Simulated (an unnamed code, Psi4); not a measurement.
BiH2Br at 13 levels of theory: results, times and hardware

BiH2Br has 4 atoms, and is taken here as neutral and with spin multiplicity 1. A run at the CCSD(T)/def2-TZVPP level (126 basis functions) finished in 6.0 s in the unnamed code, on 2 threads of an Intel Xeon 6975P-C (Granite Rapids), building on an earlier run.

Neighbour distances: Bi–Br 2.61 Å, Bi–H 1.80 Å. Single points, run with the unnamed code. Settings: no search from other starts; core potential; started from an earlier run. Each run used 2 threads of an Intel Xeon 6975P-C (Granite Rapids).

Method        Basis                       Energy (hartree)  Correlation energy (hartree)  HOMO–LUMO gap (eV)  Wall time  Notes
LDA           def2-TZVP (110 functions)   −2786.15876       –                             3.58                0.35 s
PBE-D4        def2-TZVP (110 functions)   −2789.65638       –                             3.69                0.55 s
r²SCAN-D4     def2-TZVP (110 functions)   −2790.10010       –                             4.18                1.0 s
HF            def2-TZVP (110 functions)   −2787.15767       –                             10.94               0.50 s
CAM-B3LYP-D4  def2-TZVP (110 functions)   −2790.11377       –                             7.72                0.90 s
HSE06-D4      def2-TZVP (110 functions)   −2789.72243       –                             4.81                0.85 s
LC-ωPBE       def2-TZVP (110 functions)   −2789.69195       –                             10.11               0.80 s
MP2           def2-TZVP (110 functions)   −2787.86658       −0.70885                      –                   0.85 s     13 frozen orbitals
RPA@PBE       def2-TZVP (110 functions)   −2788.10410       −0.98307                      –                   1.2 s      13 frozen orbitals
CCSD(T)       def2-TZVPP (126 functions)  −2787.88305       −0.72492                      –                   6.0 s      13 frozen orbitals

No ratio to PBE-D4/def2-TZVP is drawn for the higher levels, because of different settings or a start from an earlier run.

Another geometry was used too. Neighbour distances: Bi–Br 2.59 Å, Bi–H 1.78 Å. Single points, run with Psi4 1.11. Settings: core potential. Each one ran with 1 thread of an Intel Xeon 6975P-C (Granite Rapids).

Method  Basis                      Energy (hartree)  Correlation energy (hartree)  HOMO–LUMO gap (eV)  Dipole (D)  Notes
mPWPW   def2-SVPD (89 functions)   −2790.04308       –                             3.67                3.18        density fitting
B3LYP   def2-QZVP (217 functions)  −2789.89033       –                             4.77                3.23        density fitting; also forces
MP3     def2-SVP (68 functions)    −2787.19436       −0.36663                      –                   –           13 frozen orbitals

No ratio to mPWPW/def2-SVPD is drawn for B3LYP/def2-QZVP or MP3/def2-SVP, since the runs differ in settings.

The CCSD(T)/def2-TZVPP run was launched with:
    dft run in.yaml --threads 2 --pin off --events-out ev --progress --plain --max-ram 4352MiB

Times are wall-clock times, each measured once on a host shared with other jobs, which makes it rough. The unnamed code was a development build of December 2026, and later builds may differ in speed. Results belong to these settings; their convergence is not shown here.
